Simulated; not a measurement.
# The cost of calculations on Ga12HO17

The system is a supercell of composition Ga12HO17 with a charge of +1 per cell. A run at the PBE0 level (30 atoms, 1×1×1 shifted k mesh) needed 11 s, on one NVIDIA H100 GPU and 2 threads of an AMD EPYC 7R13 (Zen 3), building on an earlier run. Every run below took under a minute.

Cell: 30 atoms, edges of 9.250, 5.877 and 6.416 Å, angles of 103.3°, 103.9° and 90°, 10.96 Å³ per atom. Single points with forces, run with an electronic-structure code. Settings: plane waves to 420 eV with PAW (an earlier set); a 1×1×1 shifted k mesh; no spin polarisation; started from an earlier run. Each run used one NVIDIA H100 GPU and 2 threads of an AMD EPYC 7R13 (Zen 3).

| Method | Gap (eV) | Largest force (eV/Å) | Wall time | Notes |
| --- | --- | --- | --- | --- |
| PBE | 4.06 | 0.005 | 3.2 s | also populations and analysis of states |
| PBE0 | 6.69 | 0.378 | 11 s |  |

No ratio is drawn from the two times, since the runs differ in settings. From PBE to PBE0 the gap goes from 4.06 to 6.69 eV. At one k point in this cell, the results of PBE0 may be off.

Times are wall-clock times, each measured once on a host shared with other jobs, which makes it rough. Other jobs may have used the GPU too. The program was a development build of December 2026, and later builds may differ in speed. Gaps lie between the cell's highest filled and lowest empty level on the k mesh. The 1×1×1 mesh is coarse, and a denser one would cost more. The results hold for the settings shown, and need not be converged.
